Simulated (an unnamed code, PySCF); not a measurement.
# What PBE and PBE0 cost for C3H13NO3Si2

C3H13NO3Si2 has 22 atoms, and is taken here as neutral and with spin multiplicity 1. An NMR calculation at the PBE0/pcSseg-1 level (232 basis functions) finished in PySCF, on 2 threads of an Intel Xeon 6975P-C (Granite Rapids).

Neighbour distances include: Si–O 1.64 to 1.65 Å, Si–N 1.72 to 1.74 Å, C–O 1.40 Å, Si–H 1.49 to 1.50 Å. Single points, computed with the unnamed code. Settings: def2-TZVPP. Each run used one NVIDIA H100 GPU and 4 threads of an AMD EPYC 7R13 (Zen 3).

| Method | Energy (hartree) | Dipole (D) | Wall time | Notes |
| --- | --- | --- | --- | --- |
| PBE-D4 | −981.14854 | 0.48 | 5.4 s | also forces |
| r²SCAN-D4 | −981.65555 | 0.49 | 6.5 s | also forces |
| B3LYP-D4 | −982.00315 | 0.49 | 7.3 s | also forces |
| PBE0-D4 | −981.23251 | 0.48 | 4.9 s | also forces |
| ωB97M-V | −981.72189 | 0.50 | 6.6 s | also forces |
| PBE-QIDH | −981.00090 | – | 5.5 s |  |
| MP2 | −980.14238 | – | 5.0 s |  |
| CCSD(T) | −980.27979 | – | 40 s |  |

No ratio to PBE-D4 is drawn for the higher levels, because of different settings or a GPU on a shared host.

Neighbour distances include: Si–O 1.64 to 1.65 Å, Si–N 1.72 to 1.74 Å, C–O 1.40 Å, Si–H 1.49 to 1.50 Å. NMR calculations, run with PySCF 2.14.0 (with in-house routines). Settings: pcSseg-1 (232 functions); density fitting. Each run used 2 threads of an Intel Xeon 6975P-C (Granite Rapids).

| Method | Mean C shielding (ppm) | Mean H shielding (ppm) | HOMO–LUMO gap (eV) | Notes |
| --- | --- | --- | --- | --- |
| KT2 | 129.6 | 27.52 | 5.55 |  |
| PBE0 | 132.2 | 27.71 | 7.98 | also field gradients and fields on a grid |

Times are wall-clock times, each measured once on a host shared with other jobs, which makes it rough. Other jobs may have used the GPU too. The unnamed code was a development build of December 2026, and later builds may differ in speed. Unless noted, its times include a search for a lower state from other starts. Results belong to these settings; their convergence is not shown here.
